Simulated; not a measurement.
# C3H9NSi: results and run times by method

C3H9NSi (SMILES CCC1N[SiH2]1) has 14 atoms, and is taken here as neutral and with spin multiplicity 1. A geometry optimisation at the PBE0-D4/def2-SVP level (119 basis functions) took 20 s, on 2 threads of an Intel Xeon 6975P-C (Granite Rapids). Every run below took under a minute.

Neighbour distances at the start include: Si–N 1.66 Å, Si–C 1.89 Å, C–N 1.50 Å, C–C 1.48 to 1.49 Å. Geometry optimisations, run with an electronic-structure code.

| Method | Basis | Energy (hartree) | Dipole (D) | Wall time | Hardware | Notes |
| --- | --- | --- | --- | --- | --- | --- |
| PBE-D4 | STO-3G (38 functions) | −458.06413 | 1.88 | 16 s | 1 thread, Arm Neoverse V2 | no search from other starts |
| PBE0-D4 | def2-SVP (119 functions) | −463.40086 | 1.12 | 20 s | 2 threads, Intel Xeon 6975P-C (Granite Rapids) |  |

No cost ratio is given, since the runs differ in hardware and settings.

The PBE0-D4/def2-SVP run was launched with `dft run input.yaml --threads 2 --pin off --max-ram 3072MiB --backend cpu --events-out ev --progress --plain --runs-dir out`.

Each time is the wall time of a single run on a host shared with other jobs, which makes it rough. The program was a development build of December 2026, and later builds may differ in speed. Unless noted, its times include a search for a lower state from other starts. Results belong to these settings; their convergence is not shown here.
